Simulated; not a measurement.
# GaP2: results and run times by method

GaP2 has 3 atoms, and is taken here with a charge of −1 and with spin multiplicity 1. A run at the CCSD(T)/def2-TZVPPD level (150 basis functions) finished in 6.0 s, on 4 threads of an Intel Xeon at 2.6 GHz, building on an earlier run.

Neighbour distances: Ga–P 2.44 Å, P–P 2.05 Å. Single points, run with an electronic-structure code. Settings: no search from other starts. Each one ran with 4 threads of an Intel Xeon at 2.6 GHz.

| Method | Basis | Energy (hartree) | Correlation energy (hartree) | HOMO–LUMO gap (eV) | Wall time | Notes |
| --- | --- | --- | --- | --- | --- | --- |
| PBE-D4 | def2-TZVPD (140 functions) | −2607.04917 | – | 0.76 | 0.95 s | started from an earlier run; also forces |
| revPBE-D4 | def2-TZVPD (140 functions) | −2607.38773 | – | 0.77 | 0.80 s | started from an earlier run |
| B97M-V | def2-TZVPD (140 functions) | −2607.09388 | – | 0.98 | 2.4 s | started from an earlier run |
| r²SCAN-D4 | def2-TZVPD (140 functions) | −2607.57767 | – | 0.94 | 1.7 s | started from an earlier run |
| HF | STO-3G (36 functions) | −2574.50592 | – | 9.17 | 0.35 s |  |
| LC-ωPBE | def2-TZVPD (140 functions) | −2607.14482 | – | 6.65 | 1.4 s | started from an earlier run |
| PBE0-D4 | def2-TZVPD (140 functions) | −2607.13321 | – | 2.38 | 1.2 s | started from an earlier run |
| ωB97M-V | def2-TZVPD (140 functions) | −2607.49771 | – | 6.09 | 3.1 s | started from an earlier run |
| MP2 | def2-TZVPD (140 functions) | −2605.28271 | −0.51017 | – | 1.4 s | 19 frozen orbitals; started from an earlier run |
| RPA@PBE | def2-TZVPD (140 functions) | −2605.53211 | −0.81117 | – | 1.5 s | 19 frozen orbitals; started from an earlier run |
| CCSD(T) | def2-TZVPPD (150 functions) | −2605.33306 | −0.56047 | – | 6.0 s | 19 frozen orbitals; started from an earlier run |

No ratio to PBE-D4/def2-TZVPD is drawn for the higher levels, since the runs differ in settings. The highest filled level lies above zero in at least one run, where the extra charge is then held only by the finite basis.

The CCSD(T)/def2-TZVPPD run was launched with `dft run in.yaml --threads 4 --pin off --events-out ev --progress --plain --max-ram 3916MiB`.

Times are wall-clock times, each measured once on a shared host, where other jobs can slow it. The program was a development build of December 2026, and later builds may differ in speed. Results belong to these settings; their convergence is not shown here.
